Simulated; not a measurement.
Ga2Se4: results and run times by method

Ga2Se4 has 6 atoms, and is taken here with a charge of −1 and with spin multiplicity 2. A run at the RPA@PBE/def2-SVPD level (240 basis functions) finished in 18 s, on 4 threads of an Intel Xeon 6975P-C (Granite Rapids), building on an earlier run. Every run below took under a minute.

Neighbour distances: Se–Se 2.41 Å, Ga–Se 2.26 to 2.42 Å. Single points, run with an electronic-structure code. Settings: unrestricted; no search from other starts. Hardware for each run: 4 threads of an Intel Xeon 6975P-C (Granite Rapids).

Method      Basis                      Energy (hartree)  Correlation energy (hartree)  Wall time  Notes
PBE-D4      def2-SVP (192 functions)   −13452.56096      –                             3.2 s      started from an earlier run; also forces
revPBE-D4   def2-SVP (192 functions)   −13453.51048      –                             3.0 s      started from an earlier run
r²SCAN-D4   def2-SVP (192 functions)   −13454.53736      –                             7.5 s      started from an earlier run
HF          STO-3G (108 functions)     −13296.41431      –                             16 s
PBE0-D4     def2-SVP (192 functions)   −13452.93202      –                             11 s       started from an earlier run
r²SCAN0-D4  def2-SVP (192 functions)   −13454.44109      –                             12 s       started from an earlier run
PBE-QIDH    def2-SVP (192 functions)   −13450.89850      –                             11 s       54 frozen orbitals; started from an earlier run
RPA@PBE     def2-SVPD (240 functions)  −13446.29765      −1.94431                      18 s       54 frozen orbitals; started from an earlier run

No ratio to PBE-D4/def2-SVP is drawn for the higher levels, since the runs differ in settings. The highest filled level lies above zero in at least one run, where the extra charge is then held only by the finite basis. ⟨S²⟩ of the unrestricted determinant reaches 1.97, against 0.75 for a pure spin state.

The RPA@PBE/def2-SVPD run was launched with:
    dft run in.yaml --threads 4 --pin off --events-out ev --progress --plain --max-ram 4787MiB

Times are wall-clock times, each measured once on a shared host, where other jobs can slow it. The times of the program are those of a development build of December 2026. The results hold for the settings shown, and need not be converged.
